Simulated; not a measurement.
RhSe2: results and run times by method

The system is a crystal of composition RhSe2. A run at the r²SCAN level (3 atoms, 10×10×8 k mesh) needed 40 s, on 2 threads of an Arm Neoverse V2. Every run below took under a minute.

Cell: 3 atoms, space group P-3m1, edges of 3.678, 3.678 and 5.155 Å, angles of 90°, 90° and 120°, 20.13 Å³ per atom. Single points with forces and stress, computed with an electronic-structure code. Settings: a 10×10×8 k mesh. Each run used 2 threads of an Arm Neoverse V2.

Method  Basis        Gap (eV)  Pressure (GPa)  Largest force (eV/Å)  Wall time  Notes
PBE     PAW, 420 eV  none      0.0             0.002                 4.3 s      no spin polarisation
r²SCAN  PAW, 500 eV  none      −1.9            0.161                 40 s       spin-polarised; also populations and fields on a grid

No cost ratio is given, since the runs differ in settings.

The r²SCAN run was launched with:
    dft run input.yaml --threads 2 --pin off --max-ram 2662MiB --backend cpu --events-out ev --progress --plain --runs-dir out

Each time is the wall time of a single run on a host shared with other jobs, which makes it rough. The times of the program are those of a development build of December 2026. With spin, its times can include a search for a lower state. Some runs may not have reached the lowest state. The results hold for the settings shown, and need not be converged.
